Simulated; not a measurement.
# Timings for C2H5F3Sn: LDA, CCSD(T) and more

C2H5F3Sn (SMILES C[CH2][Sn]([F])([F])[F]) has 11 atoms, and is taken here as neutral and with spin multiplicity 1. A run at the CCSD(T)/def2-TZVPP level (275 basis functions) finished in 12 min, on 4 threads of an Arm Neoverse V1.

Neighbour distances: Sn–F 1.90 Å, Sn–C 2.12 Å, C–C 1.52 Å, C–H 1.09 Å. Single points, computed with an electronic-structure code. Settings: core potential. Each run used 4 threads of an Arm Neoverse V1.

| Method | Basis | Energy (hartree) | Correlation energy (hartree) | HOMO–LUMO gap (eV) | Dipole (D) | Wall time | Notes |
| --- | --- | --- | --- | --- | --- | --- | --- |
| LDA | def2-TZVPP (275 functions) | −590.33321 | – | 5.19 | – | 1.6 s |  |
| BLYP-D4 | def2-TZVPP (275 functions) | −593.22667 | – | 5.27 | – | 2.7 s |  |
| B97M-V | def2-TZVPP (275 functions) | −593.22426 | – | 5.89 | – | 13 s |  |
| r²SCAN-D4 | def2-TZVPP (275 functions) | −593.24083 | – | 5.92 | 5.11 | 6.5 s | also forces |
| HSE06-D4 | def2-TZVPP (275 functions) | −592.93461 | – | 6.94 | – | 4.4 s |  |
| PBE0-D4 | def2-TZVPP (275 functions) | −592.95360 | – | 7.71 | – | 4.1 s |  |
| ωB97X-V | def2-TZVPP (275 functions) | −593.18705 | – | 12.19 | – | 11 s |  |
| B2PLYP | def2-TZVPP (275 functions) | −592.88842 | – | – | – | 8.0 s | 9 frozen orbitals |
| MP2 | def2-QZVPP (517 functions) | −592.34088 | −1.73460 | – | – | 33 s | 9 frozen orbitals |
| RPA@PBE | def2-TZVPP (275 functions) | −592.64348 | −2.14972 | – | – | 9.0 s | 9 frozen orbitals |
| CCSD(T) | def2-TZVPP (275 functions) | −592.06593 | −1.48220 | – | – | 12 min | 9 frozen orbitals |

On like hardware and at like settings, B2PLYP/def2-TZVPP took about 5.0 times as long as LDA/def2-TZVPP, RPA@PBE/def2-TZVPP about 5.6 times and CCSD(T)/def2-TZVPP about 440 times. No ratio to LDA/def2-TZVPP is drawn for r²SCAN-D4/def2-TZVPP or MP2/def2-QZVPP, since the runs differ in settings.

The CCSD(T)/def2-TZVPP run was launched with `dft run in.yaml --threads 4 --pin off --events-out ev --progress --plain --max-ram 11315MiB`.

Times are wall-clock times, each measured once on a host shared with other jobs, which makes it rough. The times of the program are those of a development build of December 2026. Unless noted, its times include a search for a lower state from other starts. Results belong to these settings; their convergence is not shown here.
